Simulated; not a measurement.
# How long does CCSD(T) take for CH3BF?

CH3BF (SMILES B[CH-]F) has 6 atoms, and is taken here with a charge of −1 and with spin multiplicity 1. A run at the CCSD(T)/def2-TZVPPD level (165 basis functions) needed 10 s, on 2 threads of an Intel Xeon 6975P-C (Granite Rapids). Every run below took under a minute.

Neighbour distances: C–F 1.41 Å, B–C 1.44 Å, C–H 1.09 Å, B–H 1.22 Å. Single points, run with an electronic-structure code. Settings: def2-TZVPPD (165 functions). Each one ran with 2 threads of an Intel Xeon 6975P-C (Granite Rapids).
- PBE-D4: 0.75 s; energy −164.46973 hartree
- r²SCAN-D4: 1.2 s; energy −164.57236 hartree
- B3LYP-D4: 1.1 s; energy −164.67684 hartree
- PBE0-D4: 0.85 s; energy −164.47569 hartree, HOMO–LUMO gap 3.84 eV
- ωB97M-V: 2.7 s; energy −164.59581 hartree
- CCSD(T) (3 frozen orbitals): 10 s; energy −164.35080 hartree, correlation energy −0.59297 hartree

With matching settings and hardware, ωB97M-V took about 2.2 times as long as r²SCAN-D4, and CCSD(T) about 8.0 times. No ratio to r²SCAN-D4 is drawn for PBE0-D4, because of a very short run. The highest filled level lies above zero in at least one run, where the extra charge is then held only by the finite basis.

The CCSD(T) run was launched with `dft run in.yaml --threads 2 --pin off --events-out ev --progress --plain --max-ram 4352MiB`.

Times are wall-clock times, each measured once on a shared host, where other jobs can slow it. The program was a development build of December 2026, and later builds may differ in speed. Unless noted, its times include a search for a lower state from other starts. Results belong to these settings; their convergence is not shown here.
